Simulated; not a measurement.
# What MP2 and CCSD(T) cost for GeSi2HF2

GeSi2HF2 (SMILES F[Si]1=[Ge]([F])[SiH+]1) has 6 atoms, and is taken here with a charge of +1 and with spin multiplicity 1. A run at the CCSD(T)/def2-SVP level (101 basis functions) needed 30 s, on 1 thread of an Intel Xeon at 2.5 GHz (Skylake/Cascade Lake).

Neighbour distances include: Ge–Si 2.26 to 2.29 Å, Ge–F 1.71 Å, Si–Si 2.23 Å, Si–F 1.59 Å. Single points, run with an electronic-structure code. Each one ran with 1 thread of an Intel Xeon at 2.5 GHz (Skylake/Cascade Lake).

| Method | Basis | Energy (hartree) | Correlation energy (hartree) | Wall time | Notes |
| --- | --- | --- | --- | --- | --- |
| MP2 | def2-TZVPP (208 functions) | −2853.49334 | −0.94188 | 27 s | 21 frozen orbitals |
| CCSD(T) | def2-SVP (101 functions) | −2852.61124 | −0.79810 | 30 s | 21 frozen orbitals |

No ratio is drawn from the two times, since the runs differ in settings.

The CCSD(T)/def2-SVP run was launched with `dft run input.yaml --threads 1 --pin off --max-ram 2610MiB --events-out events.jsonl --progress --plain --runs-dir runs`.

Times are wall-clock times, each measured once on a shared host, where other jobs can slow it. The times of the program are those of a development build of December 2026. Unless noted, its times include a search for a lower state from other starts. Results belong to these settings; their convergence is not shown here.
